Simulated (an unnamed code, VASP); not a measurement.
PdZn: PBE and r²SCAN

The system is a crystal of composition PdZn. A relaxation of cell and atoms at the r²SCAN level (2 atoms, 6×6×6 k mesh) needed 3.3 s in the unnamed code, on 1 thread of an Intel Xeon 6975P-C (Granite Rapids).

Starting cell: 2 atoms, space group Pm-3m, edges of 2.965 Å, angles of 90°, 13.03 Å³ per atom. Relaxation of cell and atoms, run with the unnamed code. Settings: plane waves to 500 eV with PAW; a 6×6×6 k mesh; no spin polarisation. r²SCAN took 3.3 s on 1 thread of an Intel Xeon 6975P-C (Granite Rapids). Result: relaxed volume 13.92 Å³/atom, no gap.

Starting cell: 2 atoms, space group Pm-3m, edges of 3.069 Å, angles of 90°, 14.45 Å³ per atom. Relaxation of cell and atoms, run with VASP 6.6.1. Settings: plane waves to 500 eV with PAW (Pd, Zn); a 14×14×14 k mesh; no spin polarisation; PBE. Result: relaxed volume 14.48 Å³/atom, no gap.

The r²SCAN run was launched with:
    dft run input.yaml --threads 1 --pin off --max-ram 2560MiB --backend cpu --events-out ev --progress --plain --runs-dir out

Each time is the wall time of a single run on a shared host, where other jobs can slow it. The unnamed code was a development build of December 2026, and later builds may differ in speed. Results belong to these settings; their convergence is not shown here.
